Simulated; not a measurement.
# What PBE and PBE0 cost for C18H8F6N8

C18H8F6N8 has 40 atoms, and is taken here with a charge of −1 and with spin multiplicity 2. A run at the PBE0-D4/def2-SVP level (488 basis functions) took 71 s, on 8 threads of an Arm Neoverse V1. Every run below took under five minutes.

Neighbour distances: C–F 1.33 to 1.35 Å, C–N 1.33 to 1.34 Å, C–C 1.40 to 1.52 Å, C–H 1.10 Å. Single points, computed with an electronic-structure code. Settings: unrestricted; no search from other starts; density fitting. Each one ran with 8 threads of an Arm Neoverse V1.

| Method | Basis | Energy (hartree) | Wall time | Notes |
| --- | --- | --- | --- | --- |
| PBE-D4 | def2-SVP (488 functions) | −1724.83923 | 20 s | started from an earlier run |
| HF | 6-31G* (464 functions) | −1718.60041 | 1.9 min |  |
| CAM-B3LYP-D4 | def2-SVP (488 functions) | −1725.97796 | 2.0 min | started from an earlier run |
| PBE0-D4 | def2-SVP (488 functions) | −1724.85146 | 71 s |  |

No ratio to PBE-D4/def2-SVP is drawn for CAM-B3LYP-D4/def2-SVP or PBE0-D4/def2-SVP, because of different settings or a start from an earlier run. ⟨S²⟩ of the unrestricted determinant reaches 2.25, against 0.75 for a pure spin state.

The PBE0-D4/def2-SVP run was launched with `dft run in.yaml --threads 8 --pin off --events-out ev --progress --plain --max-ram 19148MiB`.

Times are wall-clock times, each measured once on a host shared with other jobs, which makes it rough. The program was a development build of December 2026, and later builds may differ in speed. Results belong to these settings; their convergence is not shown here.
